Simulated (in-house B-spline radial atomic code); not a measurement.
[The picture that belongs here is missing.]

U⁵⁶⁺ (Z = 92, 36 electrons) in the configuration 1s1 2s2 2p5 3s2 3p6 3d10 4s2 4p6 4d2 (2p1/2: 2, 2p3/2: 3, 4d3/2: 0.8, 4d5/2: 1.2). Method: Dirac-Hartree-Fock, average of configuration, Fermi nucleus, basis-set limit; computed with an in-house B-spline radial code.

The plot shows the radial probability densities P² (large components) of 2p3/2 and 4d3/2.

Which curve belongs to which orbital?

Answer. A is 2p3/2; B is 4d3/2. 2p3/2: outer maximum at 0.0430 bohr, ⟨r⟩ = 0.0553 bohr, 0 nodes, eigenvalue −21.11 keV; 4d3/2: outer maximum at 0.285 bohr, ⟨r⟩ = 0.291 bohr, 1 node, eigenvalue −3451 eV.

Run time: the run behind this took 0.63 s on one thread (processor not recorded).
